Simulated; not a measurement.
# The cost of calculations on MnPd3

The system is a crystal of composition MnPd3. A relaxation of cell and atoms at the r²SCAN level (4 atoms, 12×12×12 k mesh) finished in 4.2 min, on 1 thread of an Arm Neoverse V2. Every run below took under five minutes.

Starting cell: 4 atoms, space group Pm-3m, edges of 3.897 Å, angles of 90°, 14.80 Å³ per atom. Relaxations of cell and atoms, run with an electronic-structure code. Further output: populations. Settings: a 12×12×12 k mesh; spin-polarised.
- PBE (plane waves to 420 eV with PAW; also fields on a grid): 3.3 min on 1 thread of an Arm Neoverse V1; relaxed volume 15.10 Å³/atom, no gap, net moment 4.66 μB
- r²SCAN (plane waves to 500 eV with PAW): 4.2 min on 1 thread of an Arm Neoverse V2; relaxed volume 14.85 Å³/atom, no gap, net moment 4.99 μB

No ratio is drawn from the two times, since the runs differ in hardware and settings.

The r²SCAN run was launched with `dft run input.yaml --threads 1 --pin off --max-ram 3072MiB --backend cpu --events-out ev --progress --plain --runs-dir out`.

Times are wall-clock times, each measured once on a host shared with other jobs, which makes it rough. The times of the program are those of a development build of December 2026. With spin, its times can include a search for a lower state. Some runs may not have reached the lowest state. Results belong to these settings; their convergence is not shown here.
